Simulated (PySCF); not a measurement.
# The cost of calculations on C7H12O3

C7H12O3 (SMILES C=C(C)COC(=O)COC) has 22 atoms, and is taken here as neutral and with spin multiplicity 1. A run at the B3LYP/def2-SVP level (200 basis functions) needed 27 s in PySCF, on 1 thread of an Arm Neoverse N1.

Neighbour distances: C–O 1.20 to 1.44 Å, C–C 1.32 to 1.53 Å, C–H 1.08 to 1.10 Å. NMR calculation, computed with PySCF 2.14.0 (with in-house routines). Settings: 6-31G* (164 functions); density fitting. mPW1PW91 took 41 s on 1 thread of an Arm Neoverse N1. Result: mean C shielding 106.6 ppm, mean H shielding 28.77 ppm, HOMO–LUMO gap 7.54 eV.

The geometry is the same as above. Single point, run with PySCF 2.14.0 (with in-house routines). Settings: def2-SVP (200 functions); density fitting. B3LYP took 27 s on 1 thread of an Arm Neoverse N1. Result: energy −499.24183 hartree, HOMO–LUMO gap 6.94 eV, dipole 2.41 D.

Each time is the wall time of a single run on a host shared with other jobs, which makes it rough. The results hold for the settings shown, and need not be converged.
